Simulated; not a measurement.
# The cost of calculations on Ca5SiN2

The system is a crystal of composition Ca5SiN2. A run at the r²SCAN level (8 atoms, 10×10×10 k mesh) finished in 93 s, on 1 thread of an Arm Neoverse V2.

Starting cell: 8 atoms, space group I4/mmm, edges of 6.319 Å, angles of 100.9°, 100.9° and 128.5°, 22.24 Å³ per atom. Relaxation of cell and atoms, run with an electronic-structure code. Settings: plane waves to 420 eV with PAW; a 3×3×3 k mesh; no spin polarisation. PBE took 39 s on 1 thread of an Arm Neoverse V2. Result: relaxed volume 35.69 Å³/atom, no gap.

Another cell: 8 atoms, space group I4/mmm, edges of 8.479 Å, angles of 147.3°, 147.3° and 46.9°, 22.17 Å³ per atom. Single point with forces and stress, run with an electronic-structure code. Settings: plane waves to 500 eV with PAW; a 10×10×10 k mesh; no spin polarisation. r²SCAN took 93 s on 1 thread of an Arm Neoverse V2. Result: gap 0.69 eV, pressure −0.8 GPa, largest force 0.012 eV/Å.

The r²SCAN run was launched with `dft run input.yaml --threads 1 --pin off --max-ram 2560MiB --backend cpu --events-out ev --progress --plain --runs-dir out`.

Each time is the wall time of a single run on a host shared with other jobs, which makes it rough. The times of the program are those of a development build of December 2026. Gaps are read on the k mesh, which can miss the band edges. The 3×3×3 mesh is coarse, and a denser one would cost more. Results belong to these settings; their convergence is not shown here.
